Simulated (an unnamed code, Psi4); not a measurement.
# The cost of calculations on MoS2F2

MoS2F2 (SMILES [F][Mo]([F])(=[S])=[S]) has 5 atoms, and is taken here as neutral and with spin multiplicity 1. A run at the CCSD(T)/def2-TZVPP level (202 basis functions) needed 52 s in the unnamed code, on 4 threads of an Arm Neoverse V2.

Neighbour distances: Mo–S 2.09 Å, Mo–F 1.83 Å. Single points, run with the unnamed code. Settings: core potential. Hardware for each run: 4 threads of an Arm Neoverse V2.

| Method | Basis | Energy (hartree) | Correlation energy (hartree) | HOMO–LUMO gap (eV) | Dipole (D) | Wall time | Notes |
| --- | --- | --- | --- | --- | --- | --- | --- |
| LDA | def2-TZVPP (202 functions) | −1060.51703 | – | 2.36 | – | 0.95 s |  |
| BLYP-D4 | def2-TZVPP (202 functions) | −1064.60485 | – | 2.35 | – | 1.9 s |  |
| B97M-V | def2-TZVPP (202 functions) | −1064.33032 | – | 2.71 | – | 7.0 s |  |
| r²SCAN-D4 | def2-TZVPP (202 functions) | −1064.51702 | – | 2.63 | 0.06 | 4.9 s | also forces |
| BHLYP-D4 | def2-TZVPP (202 functions) | −1064.36582 | – | 5.93 | – | 2.8 s |  |
| HSE06-D4 | def2-TZVPP (202 functions) | −1064.08901 | – | 3.39 | – | 2.7 s |  |
| PBE0-D4 | def2-TZVPP (202 functions) | −1064.11122 | – | 4.15 | – | 2.6 s |  |
| PBE-QIDH | def2-TZVPP (202 functions) | −1063.85267 | – | – | – | 4.9 s | 12 frozen orbitals |
| MP2 | def2-QZVPP (335 functions) | −1063.32043 | −1.59909 | – | – | 27 s | 12 frozen orbitals |
| RPA@PBE | def2-TZVPP (202 functions) | −1063.68311 | −2.09070 | – | – | 3.3 s | 12 frozen orbitals |
| CCSD(T) | def2-TZVPP (202 functions) | −1063.17248 | −1.48775 | – | – | 52 s | 12 frozen orbitals |

At the same numerical settings on the same kind of machine, PBE-QIDH/def2-TZVPP took about 2.6 times as long as BLYP-D4/def2-TZVPP, RPA@PBE/def2-TZVPP about 1.7 times and CCSD(T)/def2-TZVPP about 27 times. No ratio to BLYP-D4/def2-TZVPP is drawn for r²SCAN-D4/def2-TZVPP or MP2/def2-QZVPP, since the runs differ in settings.

Neighbour distances: Mo–S 2.09 Å, Mo–F 1.83 Å. Single points, run with Psi4 1.11. Settings: density fitting; core potential. Each run used 2 threads of an AMD EPYC 7R43 (Zen 3).

| Method | Basis | Energy (hartree) | Correlation energy (hartree) | HOMO–LUMO gap (eV) | Dipole (D) | Notes |
| --- | --- | --- | --- | --- | --- | --- |
| PBE-D4 | def2-TZVPP (202 functions) | −1064.13159 | – | 2.39 | 0.08 |  |
| r²SCAN-D4 | def2-TZVPP (202 functions) | −1064.51704 | – | 2.64 | 0.06 |  |
| ωB97M-V | def2-TZVPP (202 functions) | −1064.39061 | – | 8.15 | 0.19 |  |
| MP2 | def2-QZVPP (335 functions) | −1063.31996 | −1.59867 | – | – | 12 frozen orbitals; density fitting for correlation |
| CCSD(T) | def2-TZVPP (202 functions) | −1063.17342 | −1.48871 | – | – | 12 frozen orbitals; density fitting for correlation |

No ratio to PBE-D4/def2-TZVPP is drawn for the higher levels, since the runs differ in settings.

The CCSD(T)/def2-TZVPP (unnamed code) run was launched with `dft run in.yaml --threads 4 --pin off --events-out ev --progress --plain --max-ram 10444MiB`.

Times are wall-clock times, each measured once on a shared host, where other jobs can slow it. The times of the unnamed code are those of a development build of December 2026. Unless noted, its times include a search for a lower state from other starts. The results hold for the settings shown, and need not be converged.
